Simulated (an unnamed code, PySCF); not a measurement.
# What r²SCAN and CCSD(T) cost for C5H6O2

C5H6O2 (SMILES C=CC(O)=CC=O) has 13 atoms, and is taken here as neutral and with spin multiplicity 1. A run at the CCSD(T)/def2-SVP level (128 basis functions) needed 53 s in the unnamed code, on 2 threads of an Intel Xeon at 2.5 GHz (Skylake/Cascade Lake).

Neighbour distances: C–O 1.22 to 1.34 Å, C–C 1.34 to 1.46 Å, O–H 0.96 Å, C–H 1.09 to 1.12 Å. Single points, run with the unnamed code. Each run used 2 threads of an Intel Xeon at 2.5 GHz (Skylake/Cascade Lake).
- MP2 (def2-TZVPP, 301 functions; 7 frozen orbitals): 35 s; energy −343.90457 hartree, correlation energy −1.25842 hartree
- CCSD(T) (def2-SVP, 128 functions; 7 frozen orbitals): 53 s; energy −343.35129 hartree, correlation energy −1.10294 hartree

No ratio is drawn from the two times, since the runs differ in settings.

Neighbour distances: C–O 1.22 to 1.34 Å, C–C 1.34 to 1.46 Å, O–H 0.96 Å, C–H 1.09 to 1.12 Å. NMR calculation, computed with PySCF 2.14.0 (with in-house routines). Settings: pcSseg-1 (149 functions); density fitting; continuum solvent, acetonitrile; PBE0. Result: mean C shielding 36.2 ppm, mean H shielding 24.15 ppm, HOMO–LUMO gap 4.90 eV.

Another geometry was used too. Neighbour distances: C–O 1.21 to 1.33 Å, C–C 1.33 to 1.46 Å, O–H 0.97 Å, C–H 1.08 to 1.11 Å. Single point, run with the unnamed code. Settings: def2-SVP (128 functions); no search from other starts. r²SCAN-D4 took 3.9 s on 2 threads of an Intel Xeon at 2.5 GHz (Skylake/Cascade Lake). Result: energy −344.09056 hartree, HOMO–LUMO gap 2.60 eV.

The CCSD(T)/def2-SVP run was launched with `dft run input.yaml --threads 2 --pin off --max-ram 5220MiB --events-out events.jsonl --progress --plain --runs-dir runs`.

Times are wall-clock times, each measured once on a host shared with other jobs, which makes it rough. The unnamed code was a development build of December 2026, and later builds may differ in speed. Unless noted, its times include a search for a lower state from other starts. The results hold for the settings shown, and need not be converged.
